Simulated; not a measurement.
# How long does CCSD(T) take for C2H5Te?

C2H5Te has 8 atoms, and is taken here with a charge of +1 and with spin multiplicity 1. A run at the CCSD(T)/def2-TZVPP level (182 basis functions) needed 58 s, on 2 threads of an Arm Neoverse V2. Every run below took under a minute.

Neighbour distances: C–C 1.28 Å, Te–H 1.65 to 1.69 Å, C–H 1.09 Å. No bond of normal length joins C2H2 and H3Te, which come within 2.83 Å. Single points, run with an electronic-structure code. Settings: def2-TZVPP (182 functions); core potential. Each run used 2 threads of an Arm Neoverse V2.
- PBE-D4: 1.6 s; energy −346.70791 hartree
- r²SCAN-D4: 2.9 s; energy −346.87338 hartree
- B3LYP-D4: 2.0 s; energy −346.92878 hartree
- PBE0-D4: 2.0 s; energy −346.73089 hartree, HOMO–LUMO gap 5.74 eV
- ωB97M-V: 7.0 s; energy −346.74529 hartree
- CCSD(T) (6 frozen orbitals): 58 s; energy −346.06897 hartree, correlation energy −0.80879 hartree

With matching settings and hardware, r²SCAN-D4 took about 1.9 times as long as PBE-D4, ωB97M-V about 4.5 times and CCSD(T) about 37 times.

The CCSD(T) run was launched with `dft run in.yaml --threads 2 --pin off --events-out ev --progress --plain --max-ram 4352MiB`.

Times are wall-clock times, each measured once on a shared host, where other jobs can slow it. The times of the program are those of a development build of December 2026. Unless noted, its times include a search for a lower state from other starts. Results belong to these settings; their convergence is not shown here.
